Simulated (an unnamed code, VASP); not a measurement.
# What PBE and HSE06 cost for CO2

The system is a crystal of composition CO2. A run at the HSE06 level (6 atoms, 4×4×4 k mesh) finished in 29 s in the unnamed code, on 4 threads of an Arm Neoverse V1.

Cell: 6 atoms, space group P4_2/mnm, edges of 4.193, 4.193 and 4.605 Å, angles of 90°, 13.49 Å³ per atom. Single points with forces and stress, run with the unnamed code. Settings: no spin polarisation.

| Method | Basis | k mesh | Gap (eV) | Pressure (GPa) | Largest force (eV/Å) | Wall time | Hardware | Notes |
| --- | --- | --- | --- | --- | --- | --- | --- | --- |
| PBE | PAW, 420 eV | 4×4×4 | 6.69 | 4.9 | 0.769 | 1.4 s | 4 threads, AMD EPYC 7R43 (Zen 3) | also fields on a grid |
| r²SCAN | PAW, 500 eV | 6×6×6 | 7.28 | 0.6 | 0.082 | 3.5 s | 4 threads, Arm Neoverse V1 | also bands on a path |
| HF | PAW, 420 eV | 4×4×4 | 16.83 | −7.8 | 3.580 | 34 s | 4 threads, Arm Neoverse V1 | also bands on a path |
| HSE06 | PAW, 420 eV | 4×4×4 | 8.42 | −0.2 | 0.749 | 29 s | 4 threads, Arm Neoverse V1 | also bands on a path |
| PBE0 | PAW, 420 eV | 4×4×4 | 9.21 | −0.2 | 0.765 | 29 s | 4 threads, Arm Neoverse V1 | also bands on a path |

At the same numerical settings on the same kind of machine, PBE0 took about 0.84 times as long as HF. A ratio under one can come from fewer iterations or a quieter host. The gap is 1.73 eV wider with HSE06 than with PBE.

Starting cell: 6 atoms, space group P4_2/mnm, edges of 4.227, 4.227 and 4.688 Å, angles of 90°, 13.96 Å³ per atom. Relaxations of cell and atoms, run with VASP 6.6.1. Settings: plane waves to 600 eV with PAW (C, O); a 6×6×6 k mesh; no spin polarisation.

| Method | Relaxed volume (Å³/atom) | Gap (eV) |
| --- | --- | --- |
| PBE-D3(BJ) | 14.94 | 6.46 |
| r²SCAN | 13.90 | 7.17 |

The cell relaxes to 13.90 Å³ per atom with r²SCAN, against 14.94 with PBE-D3(BJ).

The HSE06 run was launched with `dft run input.yaml --threads 4 --pin off --max-ram 5529MiB --backend cpu --events-out ev --progress --plain --runs-dir out`.

Times are wall-clock times, each measured once on a host shared with other jobs, which makes it rough. The unnamed code was a development build of December 2026, and later builds may differ in speed. Gaps are read on the k mesh, which can miss the band edges. The results hold for the settings shown, and need not be converged.
